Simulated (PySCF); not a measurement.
# What X3LYP and PBE0 cost for NS2O4Cl2

NS2O4Cl2 has 9 atoms, and is taken here with a charge of −1 and with spin multiplicity 1. An NMR calculation at the PBE0/pcSseg-1 level (181 basis functions) finished in 54 s in PySCF, on 1 thread of an Arm Neoverse N1. Every run below took under a minute.

Neighbour distances: S–Cl 2.00 Å, S–S 2.56 Å, S–O 1.43 Å, N–S 1.57 Å. NMR calculations with field gradients, run with PySCF 2.14.0 (with in-house routines). Settings: pcSseg-1 (181 functions); density fitting. Hardware for each run: 1 thread of an Arm Neoverse N1.
- PBE0 (also fields on a grid): 54 s; HOMO–LUMO gap 7.50 eV
- X3LYP: 48 s; HOMO–LUMO gap 7.14 eV

No cost ratio is given, since the runs differ in settings.

Times are wall-clock times, each measured once on a shared host, where other jobs can slow it. The results hold for the settings shown, and need not be converged.
